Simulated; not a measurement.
# RuNH3O4 at 3 levels of theory: results, times and hardware

RuNH3O4 has 9 atoms, and is taken here with a charge of +1 and with spin multiplicity 2. A run at the PBE0-D4/def2-TZVP level (213 basis functions) needed 8.5 s, on 4 threads of an Arm Neoverse V1. Every run below took under a minute.

Neighbour distances: Ru–O 1.70 to 1.71 Å, Ru–N 2.52 Å, N–H 1.03 Å. Single points, run with an electronic-structure code. Settings: def2-TZVP (213 functions); unrestricted; no search from other starts; core potential. Hardware for each run: 4 threads of an Arm Neoverse V1.

| Method | Energy (hartree) | Wall time | Notes |
| --- | --- | --- | --- |
| PBE-D4 | −451.83342 | 5.5 s | started from an earlier run |
| BHLYP-D4 | −451.67680 | 19 s | started from an earlier run |
| PBE0-D4 | −451.66700 | 8.5 s |  |

No ratio to PBE-D4 is drawn for BHLYP-D4 or PBE0-D4, because of different settings or a start from an earlier run. ⟨S²⟩ of the unrestricted determinant reaches 2.17, against 0.75 for a pure spin state.

The PBE0-D4 run was launched with `dft run in.yaml --threads 4 --pin off --events-out ev --progress --plain --max-ram 4787MiB`.

Times are wall-clock times, each measured once on a host shared with other jobs, which makes it rough. The times of the program are those of a development build of December 2026. Results belong to these settings; their convergence is not shown here.
